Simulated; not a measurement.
# Ta2VSbO2: results and run times by method

The system is a crystal of composition Ta2VSbO2. A run at the r²SCAN level (6 atoms, 10×10×4 k mesh) needed 21 s, on 1 thread of an Intel Xeon 6975P-C (Granite Rapids).

Cell: 6 atoms, space group P4mm, edges of 3.038, 3.038 and 8.795 Å, angles of 90°, 13.53 Å³ per atom. Single points with forces and stress, computed with an electronic-structure code. Settings: a 10×10×4 k mesh; no spin polarisation. Hardware for each run: 1 thread of an Intel Xeon 6975P-C (Granite Rapids).

| Method | Basis | Gap (eV) | Pressure (GPa) | Largest force (eV/Å) | Wall time | Notes |
| --- | --- | --- | --- | --- | --- | --- |
| PBE | PAW, 420 eV | none | 0.0 | 0.009 | 72 s | also bands on a path, DOS, Bader charges and populations |
| r²SCAN | PAW, 500 eV | none | −4.7 | 0.144 | 21 s |  |

No cost ratio is given, since the runs differ in settings.

The r²SCAN run was launched with `dft run input.yaml --threads 1 --pin off --max-ram 2560MiB --backend cpu --events-out ev --progress --plain --runs-dir out`.

Each time is the wall time of a single run on a host shared with other jobs, which makes it rough. The program was a development build of December 2026, and later builds may differ in speed. Results belong to these settings; their convergence is not shown here.
